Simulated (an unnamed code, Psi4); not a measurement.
# GeSiH4ClF: results and run times by method

GeSiH4ClF (SMILES F[SiH](Cl)[GeH3]) has 8 atoms, and is taken here as neutral and with spin multiplicity 1. A run at the CCSD(T)/def2-TZVPP level (219 basis functions) finished in 78 s in the unnamed code, on 4 threads of an Arm Neoverse V2.

Neighbour distances include: Ge–Si 2.38 Å, Si–Cl 2.05 Å, Si–F 1.60 Å, Ge–H 1.53 to 1.54 Å. Single points, run with the unnamed code. Each run used 4 threads of an Arm Neoverse V2.

| Method | Basis | Energy (hartree) | Correlation energy (hartree) | HOMO–LUMO gap (eV) | Dipole (D) | Wall time | Notes |
| --- | --- | --- | --- | --- | --- | --- | --- |
| LDA | def2-TZVPP (219 functions) | −2922.65625 | – | 5.73 | – | 0.95 s |  |
| BLYP-D4 | def2-TZVPP (219 functions) | −2929.17415 | – | 5.91 | – | 1.4 s |  |
| B97M-V | def2-TZVPP (219 functions) | −2928.51356 | – | 6.42 | – | 6.0 s |  |
| r²SCAN-D4 | def2-TZVPP (219 functions) | −2929.02316 | – | 6.45 | 1.43 | 3.5 s | also forces |
| HSE06-D4 | def2-TZVPP (219 functions) | −2928.48154 | – | 7.14 | – | 2.5 s |  |
| PBE0-D4 | def2-TZVPP (219 functions) | −2928.50007 | – | 7.91 | – | 2.4 s |  |
| r²SCANh-D4 | def2-TZVPP (219 functions) | −2929.00727 | – | 7.18 | – | 3.9 s |  |
| PBE-QIDH | def2-TZVPP (219 functions) | −2927.98990 | – | – | – | 3.7 s | 20 frozen orbitals |
| MP2 | def2-QZVPP (406 functions) | −2926.96278 | −1.13809 | – | – | 13 s | 20 frozen orbitals |
| RPA@PBE | def2-TZVPP (219 functions) | −2927.01671 | −1.33219 | – | – | 2.9 s | 20 frozen orbitals |
| CCSD(T) | def2-TZVPP (219 functions) | −2926.64497 | −0.88951 | – | – | 78 s | 20 frozen orbitals |

On like hardware and at like settings, PBE-QIDH/def2-TZVPP took about 2.7 times as long as BLYP-D4/def2-TZVPP, RPA@PBE/def2-TZVPP about 2.1 times and CCSD(T)/def2-TZVPP about 55 times. No ratio to BLYP-D4/def2-TZVPP is drawn for r²SCAN-D4/def2-TZVPP or MP2/def2-QZVPP, since the runs differ in settings.

Neighbour distances include: Ge–Si 2.38 Å, Si–Cl 2.05 Å, Si–F 1.60 Å, Ge–H 1.53 to 1.54 Å. Single points, run with Psi4 1.11. Settings: density fitting. Hardware for each run: 2 threads of an AMD EPYC 7R43 (Zen 3).

| Method | Basis | Energy (hartree) | Correlation energy (hartree) | HOMO–LUMO gap (eV) | Dipole (D) | Notes |
| --- | --- | --- | --- | --- | --- | --- |
| PBE-D4 | def2-TZVPP (219 functions) | −2928.37693 | – | 5.86 | 1.39 |  |
| r²SCAN-D4 | def2-TZVPP (219 functions) | −2929.02298 | – | 6.45 | 1.43 |  |
| B3LYP-D4 | def2-TZVPP (219 functions) | −2929.22389 | – | 7.53 | 1.49 |  |
| MP2 | def2-QZVPP (406 functions) | −2926.96227 | −1.13772 | – | – | 20 frozen orbitals; density fitting for correlation |
| CCSD(T) | def2-TZVPP (219 functions) | −2926.64572 | −0.89037 | – | – | 20 frozen orbitals; density fitting for correlation |

No ratio to PBE-D4/def2-TZVPP is drawn for the higher levels, since the runs differ in settings.

The CCSD(T)/def2-TZVPP (unnamed code) run was launched with `dft run in.yaml --threads 4 --pin off --events-out ev --progress --plain --max-ram 10444MiB`.

Times are wall-clock times, each measured once on a host shared with other jobs, which makes it rough. The unnamed code was a development build of December 2026, and later builds may differ in speed. Unless noted, its times include a search for a lower state from other starts. Results belong to these settings; their convergence is not shown here.
